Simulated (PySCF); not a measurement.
# How long does PBE0 take for CF4NSi?

CF4NSi (SMILES N#C[Si-](F)(F)(F)F) has 7 atoms, and is taken here with a charge of −1 and with spin multiplicity 1. An NMR calculation at the PBE0/pcSseg-1 level (126 basis functions) finished in 7.0 s in PySCF, on 1 thread of an Intel Xeon Platinum 8488C (Sapphire Rapids). Every run below took under ten seconds.

Neighbour distances: Si–F 1.65 to 1.68 Å, Si–C 1.91 Å, C–N 1.16 Å. NMR calculations, run with PySCF 2.14.0 (with in-house routines). Settings: pcSseg-1 (126 functions); density fitting. Each run used 1 thread of an Intel Xeon Platinum 8488C (Sapphire Rapids).
- CAM-B3LYP: 9.6 s; mean C shielding 47.3 ppm, HOMO–LUMO gap 11.94 eV
- PBE0: 7.0 s; mean C shielding 50.9 ppm, HOMO–LUMO gap 9.30 eV

Times are wall-clock times, each measured once on a host shared with other jobs, which makes it rough. Results belong to these settings; their convergence is not shown here.
